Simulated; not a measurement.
# SnSi2Cl at 3 levels of theory: results, times and hardware

SnSi2Cl (SMILES [Si]1[Si]2[Cl]->[Sn]12) has 4 atoms, and is taken here as neutral and with spin multiplicity 2. A run at the CCSD(T)/def2-SVP level (80 basis functions) needed 59 s, on 1 thread of an AMD EPYC (Zen 3). Every run below took under five minutes.

Neighbour distances: Sn–Cl 2.79 Å, Sn–Si 2.54 to 2.81 Å, Si–Cl 2.26 Å, Si–Si 2.25 Å. Single points, run with an electronic-structure code. Settings: unrestricted; core potential. Each one ran with 1 thread of an AMD EPYC (Zen 3).

| Method | Basis | Energy (hartree) | Correlation energy (hartree) | Dipole (D) | Wall time | Notes |
| --- | --- | --- | --- | --- | --- | --- |
| PBE0 | def2-TZVPD (188 functions) | −1253.12653 | – | 1.60 | 75 s | also forces |
| MP2 | def2-TZVPP (176 functions) | −1251.41578 | −0.70261 | – | 2.3 min | 19 frozen orbitals |
| CCSD(T) | def2-SVP (80 functions) | −1250.79822 | −0.45198 | – | 59 s | 19 frozen orbitals |

No ratio to PBE0/def2-TZVPD is drawn for MP2/def2-TZVPP or CCSD(T)/def2-SVP, since the runs differ in settings. ⟨S²⟩ of the unrestricted determinant reaches 0.96, against 0.75 for a pure spin state.

The CCSD(T)/def2-SVP run was launched with `dft run input.yaml --threads 1 --pin off --max-ram 2610MiB --events-out events.jsonl --progress --plain --runs-dir runs`.

Times are wall-clock times, each measured once on a host shared with other jobs, which makes it rough. The times of the program are those of a development build of December 2026. Unless noted, its times include a search for a lower state from other starts. Results belong to these settings; their convergence is not shown here.
